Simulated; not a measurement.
How long does PBE0 take for C5H9F2N?

C5H9F2N (SMILES FC(F)C1CCNC1) has 17 atoms, and is taken here as neutral and with spin multiplicity 3, which need not be its ground state. A run at the PBE0/def2-SVPD level (238 basis functions) needed 11 s, on 4 threads of an Arm Neoverse V1. Every run below took under a minute.

Neighbour distances include: C–F 1.37 to 1.38 Å, C–N 1.46 to 1.47 Å, C–C 1.52 to 1.57 Å, N–H 1.03 Å. Single point, computed with an electronic-structure code. Settings: def2-SVPD (238 functions); unrestricted. PBE0 took 11 s on 4 threads of an Arm Neoverse V1. Result: energy −449.37893 hartree.

Another geometry was used too. Neighbour distances include: C–F 1.35 to 1.36 Å, C–N 1.45 Å, C–C 1.52 to 1.56 Å, N–H 1.02 Å. Single point, run with an electronic-structure code. Settings: def2-SVP (157 functions); unrestricted; no search from other starts. r²SCAN-D4 took 4.5 s on 4 threads of an Arm Neoverse V1. Result: energy −449.58103 hartree.

The PBE0/def2-SVPD run was launched with:
    dft run input.yaml --threads 4 --pin off --max-ram 7830MiB --events-out events.jsonl --progress --plain --runs-dir runs

Times are wall-clock times, each measured once on a shared host, where other jobs can slow it. The times of the program are those of a development build of December 2026. Unless noted, its times include a search for a lower state from other starts. Results belong to these settings; their convergence is not shown here.
